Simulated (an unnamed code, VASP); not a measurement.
InB3As4 at 4 levels of theory: results, times and hardware

The system is a crystal of composition InB3As4. A run at the HSE06 level (8 atoms, 4×4×4 k mesh) needed 2.4 min in the unnamed code, on 4 threads of an Arm Neoverse V2.

Cell: 8 atoms, space group I-42m, edges of 6.243 Å, angles of 131.3°, 131.3° and 71.4°, 16.82 Å³ per atom. Single points with forces, stress and bands on a path, computed with the unnamed code. Settings: no spin polarisation. Each run used 4 threads of an Arm Neoverse V2.

Method  Basis        k mesh  Gap (eV)  Pressure (GPa)  Largest force (eV/Å)  Wall time  Notes
PBE     PAW, 420 eV  8×8×8   0.60      1.9             0.188                 18 s       also fields on a grid
r²SCAN  PAW, 500 eV  8×8×8   0.76      0.0             0.002                 21 s
HSE06   PAW, 420 eV  4×4×4   1.21      −1.0            0.039                 2.4 min    also fields on a grid
PBE0    PAW, 420 eV  4×4×4   1.87      −1.1            0.022                 2.5 min    also fields on a grid

No ratio to PBE is drawn for r²SCAN, HSE06 or PBE0, since the runs differ in settings.

Starting cell: 8 atoms, space group I-42m, edges of 6.278 Å, angles of 131.2°, 131.2° and 71.4°, 17.12 Å³ per atom. Relaxation of cell and atoms, computed with VASP 6.6.1. Settings: plane waves to 600 eV with PAW (As, B, In_d); a 6×6×6 k mesh; no spin polarisation. Result: relaxed volume 16.83 Å³/atom, gap 0.77 eV.

The HSE06 run was launched with:
    dft run input.yaml --threads 4 --pin off --max-ram 6451MiB --backend cpu --events-out ev --progress --plain --runs-dir out

Times are wall-clock times, each measured once on a host shared with other jobs, which makes it rough. The unnamed code was a development build of December 2026, and later builds may differ in speed. Gaps are read on the k mesh, which can miss the band edges. The results hold for the settings shown, and need not be converged.
